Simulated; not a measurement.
# CHMgO: results and run times by method

CHMgO (SMILES O=[C+][MgH]) has 4 atoms, and is taken here with a charge of +1 and with spin multiplicity 1. A run at the CCSD(T)/def2-TZVPP level (108 basis functions) needed 3.4 s, on 2 threads of an Arm Neoverse V1.

Neighbour distances: Mg–C 2.33 Å, C–O 1.11 Å, Mg–H 1.66 Å. Single points, run with an electronic-structure code. Settings: def2-TZVPP (108 functions). Each run used 2 threads of an Arm Neoverse V1.
- PBE-D4: 0.80 s; energy −313.50980 hartree
- r²SCAN-D4: 1.9 s; energy −313.67170 hartree
- B3LYP-D4: 2.0 s; energy −313.78658 hartree
- PBE0-D4: 2.1 s; energy −313.52505 hartree, HOMO–LUMO gap 5.34 eV
- ωB97M-V: 3.6 s; energy −313.72398 hartree
- CCSD(T) (3 frozen orbitals): 3.4 s; energy −313.30162 hartree, correlation energy −0.58293 hartree

At the same numerical settings on the same kind of machine, ωB97M-V took about 1.9 times as long as r²SCAN-D4, and CCSD(T) about 1.8 times.

The CCSD(T) run was launched with `dft run in.yaml --threads 2 --pin off --events-out ev --progress --plain --max-ram 4352MiB`.

Each time is the wall time of a single run on a shared host, where other jobs can slow it. The program was a development build of December 2026, and later builds may differ in speed. Unless noted, its times include a search for a lower state from other starts. The results hold for the settings shown, and need not be converged.
